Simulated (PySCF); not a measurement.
# Timings for C2CeN2S2: CAM-B3LYP and B3LYP

C2CeN2S2 has 7 atoms, and is taken here with a charge of +2 and with spin multiplicity 1. A run at the B3LYP level (122 basis functions) finished in 8.0 s in PySCF, on 2 threads of an Arm Neoverse V1, building on an earlier run. Every run below took under a minute.

Neighbour distances: Ce–N 2.02 Å, Ce–C 3.27 Å, C–S 1.53 Å, C–N 1.25 Å. Single points with forces, computed with PySCF 2.14.0. Settings: Ce lcecp-2-SVP with ECP46, N def2-SVP, C def2-SVP, S def2-SVP (122 functions); density fitting; started from an earlier run. Hardware for each run: 2 threads of an Arm Neoverse V1.
- B3LYP: 8.0 s; energy −1019.71700 hartree, HOMO–LUMO gap 3.38 eV
- CAM-B3LYP: 12 s; energy −1019.54046 hartree, HOMO–LUMO gap 5.80 eV

No ratio is drawn from the two times, because of a start from an earlier run.

The B3LYP run was launched with `OMP_NUM_THREADS=2 python run.py`.

Each time is the wall time of a single run on a shared host, where other jobs can slow it. The results hold for the settings shown, and need not be converged.
